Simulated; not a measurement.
# TaRe at 3 levels of theory: results, times and hardware

The system is a crystal of composition TaRe. A relaxation of cell and atoms at the r²SCAN level (2 atoms, 20×20×12 k mesh) needed 4.7 min, on 1 thread of an Arm Neoverse V1.

Starting cell: 2 atoms, space group Cmmm, edges of 2.791, 2.791 and 4.444 Å, angles of 90°, 90° and 110.2°, 16.24 Å³ per atom. Relaxations of cell and atoms, run with an electronic-structure code. Settings: no spin polarisation.
- PBE-D3(BJ) (plane waves to 420 eV with PAW; 20×20×12 mesh): 2.6 min on 1 thread of an Arm Neoverse V1; relaxed volume 16.00 Å³/atom, no gap
- PBEsol (plane waves to 420 eV with PAW; 12×12×8 mesh): 8.7 s on 8 threads of an Arm Neoverse V1; relaxed volume 15.90 Å³/atom, no gap
- r²SCAN (plane waves to 500 eV with PAW; 20×20×12 mesh): 4.7 min on 1 thread of an Arm Neoverse V1; relaxed volume 16.14 Å³/atom, no gap

No ratio to PBE-D3(BJ) is drawn for r²SCAN, since the runs differ in settings.

The r²SCAN run was launched with `dft run input.yaml --threads 1 --pin off --max-ram 2560MiB --backend cpu --events-out ev --progress --plain --runs-dir out`.

Times are wall-clock times, each measured once on a shared host, where other jobs can slow it. The program was a development build of December 2026, and later builds may differ in speed. The results hold for the settings shown, and need not be converged.
